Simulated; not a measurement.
# How long does r²SCAN take for SiPNH?

SiPNH (SMILES N=P#[Si]) has 4 atoms, and is taken here as neutral and with spin multiplicity 2. A run at the r²SCAN-D4/def2-SVP level (55 basis functions) needed 5.7 s, on 1 thread of an AMD EPYC (Zen 3). Every run below took under ten seconds.

Neighbour distances: Si–P 2.21 Å, P–N 1.59 Å, N–H 1.01 Å. Single points, run with an electronic-structure code. Settings: unrestricted. Each run used 1 thread of an AMD EPYC (Zen 3).

| Method | Basis | Energy (hartree) | Wall time | Notes |
| --- | --- | --- | --- | --- |
| r²SCAN-D4 | def2-SVP (55 functions) | −685.76501 | 5.7 s | no search from other starts |
| HF | STO-3G (24 functions) | −676.71023 | 2.3 s |  |

No cost ratio is given, since the runs differ in settings. ⟨S²⟩ of the unrestricted determinant reaches 1.26, against 0.75 for a pure spin state.

The r²SCAN-D4/def2-SVP run was launched with `dft run input.yaml --threads 1 --pin off --max-ram 2610MiB --events-out events.jsonl --progress --plain --runs-dir runs`.

Each time is the wall time of a single run on a host shared with other jobs, which makes it rough. The program was a development build of December 2026, and later builds may differ in speed. Unless noted, its times include a search for a lower state from other starts. Results belong to these settings; their convergence is not shown here.
